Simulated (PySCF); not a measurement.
C7H14OS: results and run times by method

C7H14OS (SMILES CC1CCCS(=O)CC1) has 23 atoms, and is taken here as neutral and with spin multiplicity 1. An NMR calculation at the PBE0/pcSseg-1 level (230 basis functions) took 54 s in PySCF, on 1 thread of an Arm Neoverse V1. Every run below took under five minutes.

Neighbour distances: S–O 1.51 Å, C–S 1.83 Å, C–C 1.52 to 1.54 Å, C–H 1.10 to 1.11 Å. NMR calculations, run with PySCF 2.14.0 (with in-house routines). Settings: pcSseg-1 (230 functions); density fitting. Each one ran with 1 thread of an Arm Neoverse V1.

Method   Mean C shielding (ppm)  Mean H shielding (ppm)  HOMO–LUMO gap (eV)  Wall time  Notes
PBE0     143.9                   29.62                   7.13                54 s       also field gradients
ωB97X-D  144.4                   29.77                   10.80               61 s

No ratio is drawn from the two times, since the runs differ in settings.

Times are wall-clock times, each measured once on a shared host, where other jobs can slow it. Results belong to these settings; their convergence is not shown here.
